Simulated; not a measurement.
# How long does CCSD(T) take for CLiSi2?

CLiSi2 has 4 atoms, and is taken here with a charge of −1 and with spin multiplicity 3, which need not be its ground state. A run at the CCSD(T)/def2-TZVPPD level (155 basis functions) took 2.9 min, on 1 thread of an Intel Xeon at 2.5 GHz (Skylake/Cascade Lake). Every run below took under five minutes.

Neighbour distances: Si–C 1.74 Å, Li–Si 2.67 Å, Li–C 2.05 Å. Single points, computed with an electronic-structure code. Settings: unrestricted. Hardware for each run: 1 thread of an Intel Xeon at 2.5 GHz (Skylake/Cascade Lake).

| Method | Basis | Energy (hartree) | Correlation energy (hartree) | Wall time | Notes |
| --- | --- | --- | --- | --- | --- |
| PBE0 | def2-TZVPD (140 functions) | −624.27311 | – | 74 s | also forces |
| CCSD(T) | def2-TZVPPD (155 functions) | −623.58442 | −0.43892 | 2.9 min | 11 frozen orbitals |

No cost ratio is given, since the runs differ in settings. The highest filled level lies above zero in at least one run, where the extra charge is then held only by the finite basis. ⟨S²⟩ of the unrestricted determinant reaches 2.61, against 2.00 for a pure spin state. The T1 diagnostic reaches 0.057, so coupled cluster is less dependable here than usual.

The CCSD(T)/def2-TZVPPD run was launched with `dft run input.yaml --threads 1 --pin off --max-ram 2610MiB --events-out events.jsonl --progress --plain --runs-dir runs`.

Each time is the wall time of a single run on a host shared with other jobs, which makes it rough. The times of the program are those of a development build of December 2026. Unless noted, its times include a search for a lower state from other starts. Results belong to these settings; their convergence is not shown here.
